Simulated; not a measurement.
# What PBE and RPA@PBE cost for TiHCl2

TiHCl2 has 4 atoms, and is taken here as neutral and with spin multiplicity 4, which need not be its ground state. A run at the RPA@PBE/def2-SVP level (72 basis functions) finished in 36 s, on 1 thread of an AMD EPYC 7R13 (Zen 3). Every run below took under five minutes.

Neighbour distances: Ti–Cl 2.20 Å, Ti–H 1.72 Å. Single points, computed with an electronic-structure code. Settings: def2-SVP (72 functions); unrestricted. Each one ran with 1 thread of an AMD EPYC 7R13 (Zen 3).

| Method | Energy (hartree) | Correlation energy (hartree) | Dipole (D) | Wall time | Notes |
| --- | --- | --- | --- | --- | --- |
| PBE | −1769.43698 | – | – | 34 s |  |
| r²SCAN | −1769.96405 | – | 4.14 | 92 s | also forces |
| HF | −1767.64438 | – | – | 13 s |  |
| B3LYP | −1770.08486 | – | – | 43 s |  |
| CAM-B3LYP | −1770.09444 | – | – | 15 s |  |
| PBE0 | −1769.54075 | – | 4.42 | 18 s | also forces |
| B2PLYP | −1769.48405 | – | – | 33 s | 19 frozen orbitals |
| RPA@PBE | −1768.15839 | −0.59041 | – | 36 s | 19 frozen orbitals |

No ratio to PBE is drawn for the higher levels, because of different settings or searches for a lower state.

The RPA@PBE run was launched with `dft run in.yaml --threads 1 --pin off --events-out ev --progress --plain --max-ram 4096MiB --backend cpu`.

Times are wall-clock times, each measured once on a host shared with other jobs, which makes it rough. The program was a development build of December 2026, and later builds may differ in speed. Unless noted, its times include a search for a lower state from other starts. The results hold for the settings shown, and need not be converged.
